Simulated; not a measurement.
What PBE and CCSD(T) cost for AlSiH3O3I4

AlSiH3O3I4 has 12 atoms, and is taken here as neutral and with spin multiplicity 1. A run at the CCSD(T)/def2-SVP level (168 basis functions) needed 3.3 min, on 8 threads of an Arm Neoverse V2. Every run below took under five minutes.

Neighbour distances include: Si–I 2.41 to 2.58 Å, Al–I 2.80 Å, Si–O 1.70 Å, Al–O 1.68 to 1.84 Å. The geometry comes from a search for a transition state. Single points, computed with an electronic-structure code. Settings: core potential. Each run used 8 threads of an Arm Neoverse V2.

Method     Basis                     Energy (hartree)  Dipole (D)  Wall time  Notes
LDA        def2-TZVPP                −1945.25647       4.65        3.7 s      also forces
PBE-D4     def2-TZVPP                −1950.15815       4.70        5.4 s      also forces
B97M-V     def2-TZVPP                −1950.43060       5.11        21 s       also forces
r²SCAN-D4  def2-TZVPP                −1951.02166       4.90        10 s       also forces
B3LYP-D4   def2-TZVPP                −1951.14961       5.05        16 s       also forces
PBE0-D4    def2-TZVPP                −1950.30243       5.02        16 s       also forces
ωB97M-V    def2-TZVPP                −1950.54479       5.19        30 s       also forces
B2PLYP     def2-TZVPP                −1949.65611       –           23 s
MP2        def2-TZVPP                −1947.20732       –           19 s
CCSD(T)    def2-SVP (168 functions)  −1945.02336       –           3.3 min

At the same numerical settings on the same kind of machine, r²SCAN-D4/def2-TZVPP took about 1.9 times as long as PBE-D4/def2-TZVPP, and ωB97M-V/def2-TZVPP about 5.5 times. No ratio to PBE-D4/def2-TZVPP is drawn for B2PLYP/def2-TZVPP, MP2/def2-TZVPP or CCSD(T)/def2-SVP, since the runs differ in settings.

The CCSD(T)/def2-SVP run was launched with:
    dft run input.yaml --threads 8 --pin off --max-ram 18432MiB --backend cpu --events-out ev --progress --plain --runs-dir out

Each time is the wall time of a single run on a host shared with other jobs, which makes it rough. The program was a development build of December 2026, and later builds may differ in speed. Unless noted, its times include a search for a lower state from other starts. The results hold for the settings shown, and need not be converged.
